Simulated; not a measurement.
# How long does r²SCAN take for B2H4O2Cl2?

B2H4O2Cl2 (SMILES [OH+]=[B-](Cl)[OH+][BH2-]Cl) has 10 atoms, and is taken here as neutral and with spin multiplicity 1. A run at the r²SCAN-D4/def2-SVP level (112 basis functions) needed 2.3 s, on 2 threads of an Arm Neoverse V1. Every run below took under ten seconds.

Neighbour distances: B–Cl 1.73 to 1.82 Å, B–O 1.34 to 1.66 Å, O–H 0.96 to 0.97 Å, B–H 1.18 Å. Single points, run with an electronic-structure code. Each one ran with 2 threads of an Arm Neoverse V1.
- r²SCAN-D4 (def2-SVP, 112 functions; no search from other starts): 2.3 s; energy −1122.52631 hartree, HOMO–LUMO gap 5.81 eV
- HF (STO-3G, 42 functions): 0.20 s; energy −1108.12866 hartree

No cost ratio is given, since the runs differ in settings.

The r²SCAN-D4/def2-SVP run was launched with `dft run input.yaml --threads 2 --pin off --max-ram 5220MiB --events-out events.jsonl --progress --plain --runs-dir runs`.

Times are wall-clock times, each measured once on a shared host, where other jobs can slow it. The times of the program are those of a development build of December 2026. Unless noted, its times include a search for a lower state from other starts. The results hold for the settings shown, and need not be converged.
